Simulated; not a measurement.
# CH6BGeLi: results and run times by method

CH6BGeLi has 10 atoms, and is taken here as neutral and with spin multiplicity 1. A run at the r²SCAN-D4/def2-SVP level (99 basis functions) finished in 2.6 s, on 2 threads of an Arm Neoverse V1. Every run below took under ten seconds.

Neighbour distances include: B–Ge 2.03 Å, Li–Ge 2.59 Å, B–C 1.57 Å, Li–C 2.46 Å. Single points, computed with an electronic-structure code. Each one ran with 2 threads of an Arm Neoverse V1.

| Method | Basis | Energy (hartree) | Wall time | Notes |
| --- | --- | --- | --- | --- |
| r²SCAN-D4 | def2-SVP (99 functions) | −2150.59123 | 2.6 s | no search from other starts |
| HF | STO-3G (39 functions) | −2124.25554 | 0.20 s |  |

No cost ratio is given, since the runs differ in settings.

The r²SCAN-D4/def2-SVP run was launched with `dft run input.yaml --threads 2 --pin off --max-ram 4350MiB --events-out events.jsonl --progress --plain --runs-dir runs`.

Times are wall-clock times, each measured once on a shared host, where other jobs can slow it. The program was a development build of December 2026, and later builds may differ in speed. Unless noted, its times include a search for a lower state from other starts. Results belong to these settings; their convergence is not shown here.
